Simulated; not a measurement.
# The cost of calculations on CH3LiSi

CH3LiSi (SMILES [Li][SiH]=C) has 6 atoms, and is taken here as neutral and with spin multiplicity 1. A geometry optimisation at the PBE0-D4/def2-TZVP level (100 basis functions) needed 28 s, on 2 threads of an Intel Xeon Platinum 8259CL (Cascade Lake). Every run below took under a minute.

Neighbour distances at the start: Si–C 1.77 Å, Li–Si 2.40 Å, Si–H 1.49 Å, C–H 1.08 to 1.10 Å. Geometry optimisations, run with an electronic-structure code.

| Method | Basis | Energy (hartree) | Dipole (D) | Wall time | Hardware | Notes |
| --- | --- | --- | --- | --- | --- | --- |
| PBE | def2-SVP (56 functions) | −336.51013 | 5.11 | 18 s | 1 thread, Intel Xeon Platinum 8488C (Sapphire Rapids) |  |
| HF | 6-31G* (55 functions) | −335.91088 | 6.37 | 10 s | 1 thread, Intel Xeon Platinum 8488C (Sapphire Rapids) | no search from other starts |
| PBE0-D4 | def2-TZVP (100 functions) | −336.69989 | 5.43 | 28 s | 2 threads, Intel Xeon Platinum 8259CL (Cascade Lake) |  |

No ratio to PBE/def2-SVP is drawn for PBE0-D4/def2-TZVP, since the runs differ in hardware and settings.

The PBE0-D4/def2-TZVP run was launched with `dft run in.yaml --threads 2 --pin off --events-out ev --progress --plain --max-ram 4352MiB`.

Each time is the wall time of a single run on a shared host, where other jobs can slow it. The times of the program are those of a development build of December 2026. Unless noted, its times include a search for a lower state from other starts. The results hold for the settings shown, and need not be converged.
